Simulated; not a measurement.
# What PBE and CCSD(T) cost for SiNH5F

SiNH5F (SMILES N[SiH3].[F-]) has 8 atoms, and is taken here with a charge of −1 and with spin multiplicity 1. A run at the CCSD(T)/def2-TZVPPD level (210 basis functions) finished in 60 s, on 2 threads of an Arm Neoverse V2. Every run below took under five minutes.

Neighbour distances: Si–N 1.76 Å, Si–H 1.52 to 1.59 Å, N–H 1.01 Å. No bond of normal length joins F and SiNH5, which come within 2.16 Å. Single points, computed with an electronic-structure code. Settings: def2-TZVPPD (210 functions). Hardware for each run: 2 threads of an Arm Neoverse V2.
- PBE-D4: 1.8 s; energy −446.93076 hartree
- r²SCAN-D4: 3.9 s; energy −447.14213 hartree
- B3LYP-D4: 3.0 s; energy −447.28354 hartree
- PBE0-D4: 2.6 s; energy −446.95758 hartree, HOMO–LUMO gap 6.16 eV
- ωB97M-V: 8.5 s; energy −447.16353 hartree
- CCSD(T) (7 frozen orbitals): 60 s; energy −446.54228 hartree, correlation energy −0.69844 hartree

On like hardware and at like settings, r²SCAN-D4 took about 2.1 times as long as PBE-D4, ωB97M-V about 4.7 times and CCSD(T) about 33 times.

The CCSD(T) run was launched with `dft run in.yaml --threads 2 --pin off --events-out ev --progress --plain --max-ram 5222MiB`.

Times are wall-clock times, each measured once on a shared host, where other jobs can slow it. The times of the program are those of a development build of December 2026. Unless noted, its times include a search for a lower state from other starts. The results hold for the settings shown, and need not be converged.
